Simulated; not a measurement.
# What r²SCAN and CCSD(T) cost for C4H9FGeSi

C4H9FGeSi (SMILES C[CH2][GeH2][C]#C[SiH2]F) has 16 atoms, and is taken here as neutral and with spin multiplicity 1. A run at the CCSD(T)/def2-SVP level (165 basis functions) took 54 s, on 4 threads of an Arm Neoverse V2.

Neighbour distances include: Ge–C 1.91 to 1.96 Å, Si–F 1.62 Å, Si–C 1.82 Å, C–C 1.22 to 1.52 Å. Single points, run with an electronic-structure code. Each one ran with 4 threads of an Arm Neoverse V2.
- MP2 (def2-TZVPP, 371 functions; 19 frozen orbitals): 11 s; energy −2621.87436 hartree, correlation energy −1.28025 hartree
- CCSD(T) (def2-SVP, 165 functions; 19 frozen orbitals): 54 s; energy −2621.05877 hartree, correlation energy −1.13988 hartree

No ratio is drawn from the two times, since the runs differ in settings.

Another geometry was used too. Neighbour distances include: Ge–C 1.90 to 1.98 Å, Si–F 1.61 Å, Si–C 1.85 Å, C–C 1.21 to 1.52 Å. Single point, computed with an electronic-structure code. Settings: def2-SVP (165 functions); no search from other starts. r²SCAN-D4 took 2.1 s on 4 threads of an Arm Neoverse V2. Result: energy −2623.46160 hartree.

The CCSD(T)/def2-SVP run was launched with `dft run input.yaml --threads 4 --pin off --max-ram 7830MiB --events-out events.jsonl --progress --plain --runs-dir runs`.

Each time is the wall time of a single run on a host shared with other jobs, which makes it rough. The program was a development build of December 2026, and later builds may differ in speed. Unless noted, its times include a search for a lower state from other starts. Results belong to these settings; their convergence is not shown here.
